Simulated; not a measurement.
CH3AlClMg: results and run times by method

CH3AlClMg (SMILES [Al][CH2][MgH-][Cl]) has 7 atoms, and is taken here with a charge of −1 and with spin multiplicity 1. A run at the CCSD(T)/def2-SVPD level (116 basis functions) finished in 8.7 s, on 2 threads of an Arm Neoverse V2.

Neighbour distances include: Mg–Cl 2.36 Å, Al–C 1.90 Å, Mg–C 2.20 Å, Mg–H 1.77 Å. Single points, run with an electronic-structure code. Hardware for each run: 2 threads of an Arm Neoverse V2.

Method   Basis                        Energy (hartree)  Correlation energy (hartree)  HOMO–LUMO gap (eV)  Wall time  Notes
PBE0     def2-TZVPD (188 functions)   −942.32539        –                             3.84                4.5 s      also forces
MP2      def2-TZVPPD (222 functions)  −941.40878        −0.65400                      –                   3.9 s      12 frozen orbitals
CCSD(T)  def2-SVPD (116 functions)    −940.88212        −0.47230                      –                   8.7 s      12 frozen orbitals

No ratio to PBE0/def2-TZVPD is drawn for MP2/def2-TZVPPD or CCSD(T)/def2-SVPD, since the runs differ in settings.

The CCSD(T)/def2-SVPD run was launched with:
    dft run input.yaml --threads 2 --pin off --max-ram 4350MiB --events-out events.jsonl --progress --plain --runs-dir runs

Times are wall-clock times, each measured once on a host shared with other jobs, which makes it rough. The program was a development build of December 2026, and later builds may differ in speed. Unless noted, its times include a search for a lower state from other starts. The results hold for the settings shown, and need not be converged.
